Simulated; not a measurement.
# Timings for OsB6: PBE, MP2 and more

OsB6 has 7 atoms, and is taken here with a charge of −1 and with spin multiplicity 2. A run at the MP2/def2-TZVPD level (265 basis functions) finished in 62 s, on 4 threads of an Intel Xeon at 2.5 GHz, building on an earlier run.

Neighbour distances: Os–B 1.94 to 2.34 Å, B–B 1.60 to 1.81 Å. Single points, computed with an electronic-structure code. Settings: def2-TZVPD (265 functions); unrestricted; no search from other starts; core potential; started from an earlier run. Hardware for each run: 4 threads of an Intel Xeon at 2.5 GHz.

| Method | Energy (hartree) | Correlation energy (hartree) | Wall time | Notes |
| --- | --- | --- | --- | --- |
| PBE-D4 | −239.52972 | – | 24 s | also forces |
| r²SCAN-D4 | −239.64339 | – | 74 s |  |
| CAM-B3LYP-D4 | −239.45790 | – | 73 s |  |
| PBE0-D4 | −239.46434 | – | 51 s |  |
| PBE-QIDH | −239.27568 | – | 2.2 min | 6 frozen orbitals |
| MP2 | −238.80821 | −1.10224 | 62 s | 6 frozen orbitals |

No ratio to PBE-D4 is drawn for the higher levels, since the runs differ in settings. ⟨S²⟩ of the unrestricted determinant reaches 2.55, against 0.75 for a pure spin state.

The MP2 run was launched with `dft run in.yaml --threads 4 --pin off --events-out ev --progress --plain --max-ram 4787MiB`.

Times are wall-clock times, each measured once on a host shared with other jobs, which makes it rough. The times of the program are those of a development build of December 2026. The results hold for the settings shown, and need not be converged.
